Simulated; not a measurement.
MgSiPH5: results and run times by method

MgSiPH5 (SMILES [SiH2+][MgH-][PH2]) has 8 atoms, and is taken here as neutral and with spin multiplicity 1. A run at the r²SCAN-D4/def2-SVP level (79 basis functions) took 1.7 s, on 2 threads of an Intel Xeon at 2.7 GHz. Every run below took under ten seconds.

Neighbour distances include: Mg–P 2.50 Å, Mg–Si 2.60 Å, P–H 1.38 Å, Si–H 1.49 to 1.50 Å. Single points, computed with an electronic-structure code. Each one ran with 2 threads of an Intel Xeon at 2.7 GHz.

Method     Basis                    Energy (hartree)  Wall time  Notes
r²SCAN-D4  def2-SVP (79 functions)  −833.49063        1.7 s      no search from other starts
HF         STO-3G (32 functions)    −822.42696        0.18 s

No cost ratio is given, since the runs differ in settings.

The r²SCAN-D4/def2-SVP run was launched with:
    dft run input.yaml --threads 2 --pin off --max-ram 4350MiB --events-out events.jsonl --progress --plain --runs-dir runs

Each time is the wall time of a single run on a host shared with other jobs, which makes it rough. The times of the program are those of a development build of December 2026. Unless noted, its times include a search for a lower state from other starts. The results hold for the settings shown, and need not be converged.
